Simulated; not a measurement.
# The cost of calculations on NaSiH2

NaSiH2 has 4 atoms, and is taken here as neutral and with spin multiplicity 2. A run at the CCSD(T)/def2-TZVPP level (102 basis functions) took 7.0 s, on 2 threads of an Arm Neoverse V1.

Neighbour distances: Na–Si 2.73 Å, Si–H 1.58 Å, Na–H 2.20 Å. Single points, run with an electronic-structure code. Settings: def2-TZVPP (102 functions); unrestricted. Hardware for each run: 2 threads of an Arm Neoverse V1.

| Method | Energy (hartree) | Correlation energy (hartree) | Wall time | Notes |
| --- | --- | --- | --- | --- |
| PBE-D4 | −452.67225 | – | 3.0 s |  |
| r²SCAN-D4 | −452.88123 | – | 4.6 s |  |
| B3LYP-D4 | −452.97995 | – | 2.1 s |  |
| PBE0-D4 | −452.71385 | – | 2.1 s |  |
| ωB97M-V | −452.89039 | – | 9.0 s |  |
| CCSD(T) | −452.23438 | −0.32800 | 7.0 s | 6 frozen orbitals |

No ratio to PBE-D4 is drawn for the higher levels, because of different settings or searches for a lower state.

The CCSD(T) run was launched with `dft run in.yaml --threads 2 --pin off --events-out ev --progress --plain --max-ram 4352MiB`.

Times are wall-clock times, each measured once on a shared host, where other jobs can slow it. The times of the program are those of a development build of December 2026. Unless noted, its times include a search for a lower state from other starts. The results hold for the settings shown, and need not be converged.
